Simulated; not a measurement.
# The cost of calculations on C5H8F3InN2

C5H8F3InN2 has 19 atoms, and is taken here as neutral and with spin multiplicity 1. A run at the MP2/def2-SVP level (206 basis functions) finished in 5.5 s, on 4 threads of an Arm Neoverse V2, building on an earlier run. Every run below took under five minutes.

Neighbour distances include: In–F 1.99 to 2.01 Å, In–C 2.24 Å, C–N 1.36 to 1.46 Å, C–C 1.38 Å. Single points, run with an electronic-structure code. Settings: no search from other starts. Each run used 4 threads of an Arm Neoverse V2.

| Method | Basis | Energy (hartree) | Correlation energy (hartree) | HOMO–LUMO gap (eV) | Wall time | Notes |
| --- | --- | --- | --- | --- | --- | --- |
| PBE-D4 | def2-TZVP (408 functions) | −794.23114 | – | 5.06 | 8.0 s | core potential; started from an earlier run |
| r²SCAN-D4 | def2-TZVP (408 functions) | −794.65410 | – | 5.39 | 16 s | core potential; started from an earlier run |
| HF | STO-3G (85 functions) | −6276.17193 | – | 13.62 | 0.90 s |  |
| PBE0-D4 | def2-TZVP (408 functions) | −794.24104 | – | 7.05 | 17 s | core potential; started from an earlier run |
| ωB97M-V | def2-TZVP (408 functions) | −794.63062 | – | 11.18 | 38 s | core potential; started from an earlier run |
| B2PLYP | def2-TZVP (408 functions) | −794.23943 | – | – | 1.7 min | 14 frozen orbitals; core potential; started from an earlier run; also forces |
| MP2 | def2-SVP (206 functions) | −791.70456 | −1.66199 | – | 5.5 s | 14 frozen orbitals; core potential; started from an earlier run |

No ratio to PBE-D4/def2-TZVP is drawn for the higher levels, because of different settings or a start from an earlier run.

The MP2/def2-SVP run was launched with `dft run in.yaml --threads 4 --pin off --events-out ev --progress --plain --max-ram 6963MiB`.

Times are wall-clock times, each measured once on a host shared with other jobs, which makes it rough. The program was a development build of December 2026, and later builds may differ in speed. Results belong to these settings; their convergence is not shown here.
